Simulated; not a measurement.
# C8H14: results and run times by method

C8H14 (SMILES C#CCCCCCC) has 22 atoms, and is taken here as neutral and with spin multiplicity 1. A run at the CCSD(T)/def2-TZVPP level (444 basis functions) finished in 27 s, on one NVIDIA H100 GPU and 2 threads of an AMD EPYC 7R13 (Zen 3). Every run below took under a minute.

Neighbour distances: C–C 1.20 to 1.53 Å, C–H 1.06 to 1.10 Å. Single points, run with an electronic-structure code. Each run used one NVIDIA H100 GPU and 2 threads of an AMD EPYC 7R13 (Zen 3).

| Method | Basis | Energy (hartree) | Correlation energy (hartree) | HOMO–LUMO gap (eV) | Dipole (D) | Wall time | Notes |
| --- | --- | --- | --- | --- | --- | --- | --- |
| LDA | def2-TZVPP (444 functions) | −310.36034 | – | 6.37 | – | 4.2 s |  |
| revPBE-D4 | def2-TZVPP (444 functions) | −313.28803 | – | 6.45 | – | 5.5 s |  |
| B97M-V | def2-TZVPP (444 functions) | −313.34616 | – | 6.89 | – | 4.4 s |  |
| r²SCAN-D4 | def2-TZVPP (444 functions) | −313.13677 | – | 7.05 | 0.87 | 4.6 s | also forces |
| HSE06-D4 | def2-TZVPP (444 functions) | −312.93426 | – | 7.78 | – | 3.9 s |  |
| PBE0-D4 | def2-TZVPP (444 functions) | −312.95520 | – | 8.56 | – | 5.5 s |  |
| r²SCAN0-D4 | def2-TZVPP (444 functions) | −313.11265 | – | 9.02 | – | 3.6 s |  |
| B2PLYP | def2-TZVPP (444 functions) | −313.03496 | – | – | – | 7.5 s | 8 frozen orbitals |
| MP2 | def2-QZVPP (876 functions) | −312.60286 | −1.43569 | – | – | 14 s | 8 frozen orbitals |
| RPA@PBE | def2-TZVPP (444 functions) | −313.32846 | −2.24685 | – | – | 5.5 s | 8 frozen orbitals |
| CCSD(T) | def2-TZVPP (444 functions) | −312.63788 | −1.48482 | – | – | 27 s | 8 frozen orbitals |

No ratio to LDA/def2-TZVPP is drawn for the higher levels, because of different settings or a GPU on a shared host.

The CCSD(T)/def2-TZVPP run was launched with `dft run in.yaml --threads 2 --pin off --events-out ev --progress --plain --max-ram 32768MiB --backend cuda --devices 0, --max-vram 18GiB`.

Times are wall-clock times, each measured once on a host shared with other jobs, which makes it rough. Other jobs may have used the GPU too. The program was a development build of December 2026, and later builds may differ in speed. Unless noted, its times include a search for a lower state from other starts. The results hold for the settings shown, and need not be converged.
